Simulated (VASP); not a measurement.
# MoIr at 2 levels of theory: results, times and hardware

The system is a crystal of composition MoIr. A run at the r²SCAN level (4 atoms, 4×6×4 k mesh) needed 1.8 min in VASP, with 1 MPI rank on an Intel Xeon Platinum 8375C (Ice Lake). Every run below took under five minutes.

Cell: 4 atoms, space group Pmma, edges of 4.429, 2.752 and 4.804 Å, angles of 90°, 14.64 Å³ per atom. Single points with forces and stress, computed with VASP 6.6.1. Settings: plane waves to 520 eV with PAW (Ir, Mo_sv); no spin polarisation.

| Method | k mesh | Gap (eV) | Pressure (GPa) | Largest force (eV/Å) | Wall time | Hardware | Notes |
| --- | --- | --- | --- | --- | --- | --- | --- |
| PBE | 6×10×6 | none | 7.6 | 0.664 | 3.3 min | 1 MPI rank, AMD EPYC 7R43 (Zen 3) | also fields on a grid |
| r²SCAN | 4×6×4 | none | 3.4 | 0.607 | 1.8 min | 1 MPI rank, Intel Xeon Platinum 8375C (Ice Lake) |  |

No ratio is drawn from the two times, since the runs differ in hardware and settings. The forces show that the atoms are well away from equilibrium. The time of r²SCAN includes a first step with PBE, which took 32 s.

Each step of the r²SCAN run was launched with `mpirun -np 1 vasp_std > vasp.out`.

Each time is the wall time of a single run on a host shared with other jobs, which makes it rough. Results belong to these settings; their convergence is not shown here.
